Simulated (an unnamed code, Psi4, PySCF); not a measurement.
# Timings for AlF2: PBE, CCSD(T) and more

AlF2 (SMILES [F][Al][F]) has 3 atoms, and is taken here as neutral and with spin multiplicity 2. A run at the CCSD(T)/def2-TZVPP level (104 basis functions) took 17 s in the unnamed code, on one NVIDIA H100 GPU and 2 threads of an AMD EPYC 7R13 (Zen 3).

Neighbour distances: Al–F 1.65 Å. Single points, computed with the unnamed code. Settings: STO-3G (19 functions); unrestricted. Each one ran with 1 thread of an Arm Neoverse V1.

| Method | Energy (hartree) | Correlation energy (hartree) | Wall time | Notes |
| --- | --- | --- | --- | --- |
| PBE | −435.95166 | – | 1.4 s |  |
| SVWN5 | −433.91633 | – | 0.86 s |  |
| r²SCAN | −436.21873 | – | 4.2 s |  |
| HF | −435.10279 | – | 0.12 s |  |
| HSE06 | −436.00791 | – | 1.9 s |  |
| PBE0 | −436.01969 | – | 1.4 s |  |
| ωB97M-V | −436.32262 | – | 21 s |  |
| B2PLYP | −435.94690 | – | 1.7 s | 7 frozen orbitals |
| MP2 | −435.15299 | −0.05021 | 0.12 s | 7 frozen orbitals |
| RPA@PBE | −435.21423 | −0.16134 | 1.8 s | 7 frozen orbitals |
| CCSD(T) | −435.17027 | −0.06748 | 0.36 s | 7 frozen orbitals |
| CCSDT | −435.17094 | −0.06816 | 1.4 s | 7 frozen orbitals |
| CCSDT(Q) | −435.17156 | −0.06877 | 3.6 s | 7 frozen orbitals |
| CCSDTQ | −435.17125 | −0.06847 | 68 s | 7 frozen orbitals |
| full CI | −435.17121 | – | 0.58 s | 7 frozen orbitals |

No ratio to PBE is drawn for the higher levels, because of different settings or searches for a lower state. CCSDTQ lies 0.98 millihartree below CCSD(T).

The geometry is the same as above. Single points, computed with Psi4 1.11. Settings: unrestricted. Each run used 1 thread of an Intel Xeon Platinum 8488C (Sapphire Rapids).

| Method | Basis | Energy (hartree) | Correlation energy (hartree) | Dipole (D) | Notes |
| --- | --- | --- | --- | --- | --- |
| M11-L | cc-pwCVDZ (63 functions) | −443.05690 | – | 1.87 | ZORA; Cholesky decomposition |
| ωB97X-V | def2-TZVPP (104 functions) | −442.20992 | – | 1.76 |  |
| DSD-PBEP86 | def2-TZVPP (104 functions) | −441.80571 | – | – | 7 frozen orbitals |
| MP3 | def2-TZVPP (104 functions) | −441.57001 | −0.54905 | – | 7 frozen orbitals |

Neighbour distances: Al–F 1.65 Å. The geometry need not be a minimum. Single points, computed with the unnamed code.

| Method | Basis | Energy (hartree) | Correlation energy (hartree) | Wall time | Hardware | Notes |
| --- | --- | --- | --- | --- | --- | --- |
| PBE | cc-pVDZ (46 functions) | −441.88566 | – | 1.2 s | 1 thread, Arm Neoverse V1 | unrestricted |
| MRCISD+Q(3,3) | cc-pVDZ (46 functions) | −441.33572 | – | 6.5 s | 1 thread, Arm Neoverse N1 | frozen core; restricted open-shell |
| CCSD(T) | def2-TZVPP (104 functions) | −441.59268 | −0.57172 | 17 s | 1 × NVIDIA H100 + 2 threads, AMD EPYC 7R13 (Zen 3) | 7 frozen orbitals; unrestricted |

No ratio to PBE/cc-pVDZ is drawn for MRCISD+Q(3,3)/cc-pVDZ or CCSD(T)/def2-TZVPP, since the runs differ in hardware and settings. A busy host probably lengthened the run of CCSD(T)/def2-TZVPP.

Another geometry was used too. Neighbour distances: Al–F 1.66 Å. Single points, run with PySCF 2.14.0 (with in-house routines). Settings: def2-TZVP (99 functions); unrestricted; density fitting. Each run used 1 thread of an Arm Neoverse V1.

| Method | Energy (hartree) | Dipole (D) |
| --- | --- | --- |
| PBE-D3(BJ) | −442.00119 | 1.76 |
| r²SCAN-D3(BJ) | −442.21903 | 1.82 |
| HF | −441.01973 | 2.02 |
| PBE0-D3(BJ) | −442.01902 | 1.89 |

No ratio to PBE-D3(BJ) is drawn for r²SCAN-D3(BJ) or PBE0-D3(BJ), because of different settings or a very short run.

The CCSD(T)/def2-TZVPP run was launched with `dft run in.yaml --threads 2 --pin off --events-out ev --progress --plain --max-ram 24576MiB --backend cuda --devices 0, --max-vram 18GiB`.

Each time is the wall time of a single run on a shared host, where other jobs can slow it. Other jobs may have used the GPU too. The times of the unnamed code are those of a development build of December 2026. Unless noted, its times include a search for a lower state from other starts. Results belong to these settings; their convergence is not shown here.
